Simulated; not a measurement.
# What HF and B3LYP cost for AlSiNH7O2Cl

AlSiNH7O2Cl has 13 atoms, and is taken here as neutral and with spin multiplicity 1. A geometry optimisation at the B3LYP-D4/def2-SVP level (131 basis functions) finished in 78 s, on 4 threads of an Arm Neoverse V2. Every run below took under five minutes.

Neighbour distances at the start include: Si–O 1.65 Å, Al–O 1.69 to 1.75 Å, Al–N 1.77 Å, Cl–H 1.34 Å. No bond of normal length joins AlSiNH6O2 and HCl, which come within 2.20 Å. Geometry optimisation, computed with an electronic-structure code. Settings: def2-SVP (131 functions). B3LYP-D4 took 78 s on 4 threads of an Arm Neoverse V2. Result: energy −1201.37290 hartree, dipole 3.80 D.

Neighbour distances at the start include: Si–O 1.65 Å, Al–O 1.70 to 1.76 Å, Al–N 1.76 Å, Cl–H 1.33 Å. No bond of normal length joins AlSiNH6O2 and HCl, which come within 2.21 Å. Geometry optimisation, computed with an electronic-structure code. Settings: cc-pVDZ (131 functions). HF took 59 s on 4 threads of an Arm Neoverse V1. Result: energy −1198.81576 hartree, dipole 3.08 D.

The B3LYP-D4/def2-SVP run was launched with `dft run input.yaml --threads 4 --pin off --max-ram 5120MiB --backend cpu --events-out ev --progress --plain --runs-dir out`.

Each time is the wall time of a single run on a shared host, where other jobs can slow it. The program was a development build of December 2026, and later builds may differ in speed. Unless noted, its times include a search for a lower state from other starts. The results hold for the settings shown, and need not be converged.
